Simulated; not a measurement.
# CH6Cl2SSi2 at 8 levels of theory: results, times and hardware

CH6Cl2SSi2 (SMILES C[SiH2]S[SiH](Cl)Cl) has 12 atoms, and is taken here as neutral and with spin multiplicity 1. A run at the CCSD(T)/def2-TZVPP level (325 basis functions) needed 3.8 s, on one NVIDIA H100 GPU and 2 threads of an AMD EPYC 7R13 (Zen 3). Every run below took under ten seconds.

Neighbour distances include: Si–Cl 2.05 Å, Si–S 2.10 to 2.16 Å, Si–C 1.86 Å, Si–H 1.47 to 1.48 Å. Single points, run with an electronic-structure code. Hardware for each run: one NVIDIA H100 GPU and 2 threads of an AMD EPYC 7R13 (Zen 3).

| Method | Basis | Energy (hartree) | Correlation energy (hartree) | HOMO–LUMO gap (eV) | Dipole (D) | Wall time | Notes |
| --- | --- | --- | --- | --- | --- | --- | --- |
| PBE-D4 | def2-TZVPP (325 functions) | −1938.65154 | – | 5.41 | 1.14 | 2.1 s | also forces |
| r²SCAN-D4 | def2-TZVPP (325 functions) | −1939.38946 | – | 6.03 | 1.17 | 2.4 s | also forces |
| B3LYP-D4 | def2-TZVPP (325 functions) | −1939.65981 | – | 7.09 | 1.11 | 2.2 s | also forces |
| PBE0-D4 | def2-TZVPP (325 functions) | −1938.82644 | – | 7.54 | – | 1.8 s |  |
| ωB97X-V | def2-TZVPP (325 functions) | −1939.25141 | – | 11.99 | – | 2.4 s |  |
| B2PLYP | def2-TZVPP (325 functions) | −1938.87729 | – | – | – | 2.6 s | 26 frozen orbitals |
| MP2 | def2-QZVPP (587 functions) | −1937.13165 | −1.06230 | – | – | 3.7 s | 26 frozen orbitals |
| CCSD(T) | def2-TZVPP (325 functions) | −1937.11457 | −1.10164 | – | – | 3.8 s | 26 frozen orbitals |

No ratio to PBE-D4/def2-TZVPP is drawn for the higher levels, because of different settings or a GPU on a shared host.

The CCSD(T)/def2-TZVPP run was launched with `dft run in.yaml --threads 2 --pin off --events-out ev --progress --plain --max-ram 22528MiB --backend cuda --devices 0, --max-vram 18GiB`.

Each time is the wall time of a single run on a shared host, where other jobs can slow it. Other jobs may have used the GPU too. The times of the program are those of a development build of December 2026. Unless noted, its times include a search for a lower state from other starts. Results belong to these settings; their convergence is not shown here.
